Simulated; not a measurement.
# AlTe3 at 3 levels of theory: results, times and hardware

AlTe3 has 4 atoms, and is taken here with a charge of −1 and with spin multiplicity 1. A run at the PBE0-D4/def2-TZVPD level (220 basis functions) took 6.0 s, on 4 threads of an Arm Neoverse V1. Every run below took under ten seconds.

Neighbour distances: Te–Te 2.81 Å, Al–Te 2.42 to 2.60 Å. Single points, run with an electronic-structure code. Settings: def2-TZVPD (220 functions); no search from other starts; core potential. Hardware for each run: 4 threads of an Arm Neoverse V1.

| Method | Energy (hartree) | HOMO–LUMO gap (eV) | Wall time | Notes |
| --- | --- | --- | --- | --- |
| PBE-D4 | −1046.60513 | 1.53 | 3.4 s | started from an earlier run |
| r²SCAN-D4 | −1047.04164 | 1.82 | 7.0 s | started from an earlier run |
| PBE0-D4 | −1046.67916 | 3.09 | 6.0 s |  |

No ratio to PBE-D4 is drawn for r²SCAN-D4 or PBE0-D4, because of different settings or a start from an earlier run.

The PBE0-D4 run was launched with `dft run in.yaml --threads 4 --pin off --events-out ev --progress --plain --max-ram 4787MiB`.

Each time is the wall time of a single run on a shared host, where other jobs can slow it. The times of the program are those of a development build of December 2026. Results belong to these settings; their convergence is not shown here.
